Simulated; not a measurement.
# The cost of calculations on Ga32As31N

The system is a supercell of composition Ga32As31N. A relaxation of the atoms at the r²SCAN level (64 atoms, 2×2×2 shifted k mesh) took 9.5 min, on 8 threads of an Arm Neoverse N1.

Starting cell: 64 atoms, edges of 11.306 Å, angles of 90°, 22.58 Å³ per atom. Relaxations of the atoms, computed with an electronic-structure code. Settings: a 2×2×2 shifted k mesh; no spin polarisation.
- LDA (plane waves to 420 eV with PAW): 3.5 min on 8 threads of an Arm Neoverse V1; gap 0.99 eV
- PBEsol (plane waves to 420 eV with PAW): 3.8 min on 8 threads of an Arm Neoverse V1; gap 1.04 eV
- r²SCAN (plane waves to 500 eV with PAW): 9.5 min on 8 threads of an Arm Neoverse N1; gap 1.42 eV

No ratio to LDA is drawn for r²SCAN, since the runs differ in hardware and settings.

The r²SCAN run was launched with `dft run input.yaml --threads 8 --pin off --max-ram 18432MiB --backend cpu --events-out ev --progress --plain --runs-dir out`.

Times are wall-clock times, each measured once on a host shared with other jobs, which makes it rough. The program was a development build of December 2026, and later builds may differ in speed. Gaps lie between the cell's highest filled and lowest empty level on the k mesh. The results hold for the settings shown, and need not be converged.
